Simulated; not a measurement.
# CH8BNOSi: results and run times by method

CH8BNOSi (SMILES OCNB[SiH3]) has 13 atoms, and is taken here as neutral and with spin multiplicity 1. A run at the CCSD(T)/def2-TZVPP level (278 basis functions) needed 4.2 min, on 4 threads of an Arm Neoverse V1. Every run below took under five minutes.

Neighbour distances include: B–Si 2.02 Å, C–O 1.40 Å, C–N 1.44 Å, B–N 1.39 Å. Single points, run with an electronic-structure code. Hardware for each run: 4 threads of an Arm Neoverse V1.

| Method | Basis | Energy (hartree) | Correlation energy (hartree) | HOMO–LUMO gap (eV) | Dipole (D) | Wall time | Notes |
| --- | --- | --- | --- | --- | --- | --- | --- |
| BLYP-D4 | def2-TZVPP (278 functions) | −487.28432 | – | 5.09 | – | 2.5 s |  |
| revPBE-D4 | def2-TZVPP (278 functions) | −487.24542 | – | 5.06 | – | 2.5 s |  |
| B97M-V | def2-TZVPP (278 functions) | −487.24437 | – | 5.54 | – | 12 s |  |
| r²SCAN-D4 | def2-TZVPP (278 functions) | −487.20308 | – | 5.53 | 1.07 | 6.0 s | also forces |
| BHLYP-D4 | def2-TZVPP (278 functions) | −487.24430 | – | 9.41 | – | 3.6 s |  |
| HSE06-D4 | def2-TZVPP (278 functions) | −486.97718 | – | 6.44 | – | 3.7 s |  |
| PBE0-D4 | def2-TZVPP (278 functions) | −486.99526 | – | 7.22 | – | 3.5 s |  |
| PBE-QIDH | def2-TZVPP (278 functions) | −486.87435 | – | – | – | 7.0 s | 9 frozen orbitals |
| MP2 | def2-QZVPP (538 functions) | −486.49499 | −0.91526 | – | – | 31 s | 9 frozen orbitals |
| RPA@PBE | def2-TZVPP (278 functions) | −486.94312 | −1.44208 | – | – | 7.5 s | 9 frozen orbitals |
| CCSD(T) | def2-TZVPP (278 functions) | −486.50188 | −0.94042 | – | – | 4.2 min | 9 frozen orbitals |

With matching settings and hardware, PBE-QIDH/def2-TZVPP took about 2.8 times as long as BLYP-D4/def2-TZVPP, RPA@PBE/def2-TZVPP about 3.0 times and CCSD(T)/def2-TZVPP about 100 times. No ratio to BLYP-D4/def2-TZVPP is drawn for r²SCAN-D4/def2-TZVPP or MP2/def2-QZVPP, since the runs differ in settings.

The CCSD(T)/def2-TZVPP run was launched with `dft run in.yaml --threads 4 --pin off --events-out ev --progress --plain --max-ram 10444MiB`.

Times are wall-clock times, each measured once on a shared host, where other jobs can slow it. The program was a development build of December 2026, and later builds may differ in speed. Unless noted, its times include a search for a lower state from other starts. Results belong to these settings; their convergence is not shown here.
